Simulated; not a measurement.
CuAlNHS at 3 levels of theory: results, times and hardware

CuAlNHS has 5 atoms, and is taken here as neutral and with spin multiplicity 3, which need not be its ground state. A run at the CCSD(T)/def2-TZVP level (156 basis functions) needed 7.3 min, on 2 threads of an Intel Xeon at 2.5 GHz (Skylake/Cascade Lake).

Neighbour distances include: Cu–S 2.19 Å, Cu–Al 2.58 Å, Cu–N 1.84 Å, Al–S 2.24 Å. Single points, computed with an electronic-structure code. Settings: unrestricted. Hardware for each run: 2 threads of an Intel Xeon at 2.5 GHz (Skylake/Cascade Lake).

Method     Basis                    Energy (hartree)  Wall time  Notes
r²SCAN-D4  def2-SVP (86 functions)  −2335.95682       6.0 s      no search from other starts
HF         STO-3G (42 functions)    −2307.09359       23 s

No ratio is drawn from the two times, since the runs differ in settings. ⟨S²⟩ of the unrestricted determinant reaches 2.83, against 2.00 for a pure spin state.

Another geometry was used too. Neighbour distances include: Cu–S 2.19 Å, Cu–Al 2.55 Å, Cu–N 1.86 Å, Al–S 2.21 Å. Single point, computed with an electronic-structure code. Settings: def2-TZVP (156 functions); unrestricted. CCSD(T) (16 frozen orbitals) took 7.3 min on 2 threads of an Intel Xeon at 2.5 GHz (Skylake/Cascade Lake). Result: energy −2334.55085 hartree, correlation energy −1.05932 hartree.

The T1 diagnostic reaches 0.080, so coupled cluster is less dependable here than usual.

The CCSD(T)/def2-TZVP run was launched with:
    dft run input.yaml --threads 2 --pin off --max-ram 4350MiB --events-out events.jsonl --progress --plain --runs-dir runs

Times are wall-clock times, each measured once on a shared host, where other jobs can slow it. The program was a development build of December 2026, and later builds may differ in speed. Unless noted, its times include a search for a lower state from other starts. The results hold for the settings shown, and need not be converged.
